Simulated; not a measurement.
# Timings for Ga3Bi2P: PBEsol and HSE06

The system is a crystal of composition Ga3Bi2P. A run at the HSE06 level (6 atoms, 6×6×2 k mesh) finished in 98 s, on 4 threads of an Arm Neoverse V1. Every run below took under five minutes.

Cell: 6 atoms, space group P3m1, edges of 4.281, 4.281 and 10.541 Å, angles of 90°, 90° and 120°, 27.89 Å³ per atom. Single points with forces and stress, run with an electronic-structure code. Settings: plane waves to 420 eV with PAW; a 6×6×2 k mesh; no spin polarisation. Each run used 4 threads of an Arm Neoverse V1.
- PBEsol: 3.1 s; no gap, pressure −0.4 GPa, largest force 0.073 eV/Å
- HSE06 (also fields on a grid): 98 s; no gap, pressure 0.0 GPa, largest force 0.091 eV/Å

No ratio is drawn from the two times, since the runs differ in settings.

The HSE06 run was launched with `dft run input.yaml --threads 4 --pin off --max-ram 4608MiB --backend cpu --events-out ev --progress --plain --runs-dir out`.

Each time is the wall time of a single run on a shared host, where other jobs can slow it. The program was a development build of December 2026, and later builds may differ in speed. The results hold for the settings shown, and need not be converged.
